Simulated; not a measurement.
# Timings for AlSiN2H9O2: LDA and PBE0

AlSiN2H9O2 has 15 atoms, and is taken here as neutral and with spin multiplicity 1. A geometry optimisation at the PBE0/def2-SVP level (137 basis functions) finished in 53 s, on 4 threads of an Arm Neoverse V2. Every run below took under a minute.

Neighbour distances at the start include: Al–O 1.70 Å, Si–N 1.75 Å, Al–N 1.87 Å, Si–H 1.49 to 1.50 Å. No bond of normal length joins AlNH4O2 and SiNH5, which come within 2.26 Å. Geometry optimisation, run with an electronic-structure code. Settings: def2-SVP (137 functions). PBE0 took 53 s on 4 threads of an Arm Neoverse V2. Result: energy −796.58574 hartree, dipole 0.87 D.

Neighbour distances at the start include: Al–O 1.70 to 1.75 Å, Si–N 1.74 Å, Al–N 1.76 Å, Si–H 1.51 to 1.52 Å. No bond of normal length joins AlNH4O2 and SiNH5, which come within 2.21 Å. Geometry optimisation, computed with an electronic-structure code. Settings: def2-SVP (137 functions). LDA took 32 s on 4 threads of an Arm Neoverse V1. Result: energy −792.87339 hartree, dipole 1.67 D.

The PBE0 run was launched with `dft run input.yaml --threads 4 --pin off --max-ram 5120MiB --backend cpu --events-out ev --progress --plain --runs-dir out`.

Times are wall-clock times, each measured once on a shared host, where other jobs can slow it. The times of the program are those of a development build of December 2026. Unless noted, its times include a search for a lower state from other starts. The results hold for the settings shown, and need not be converged.
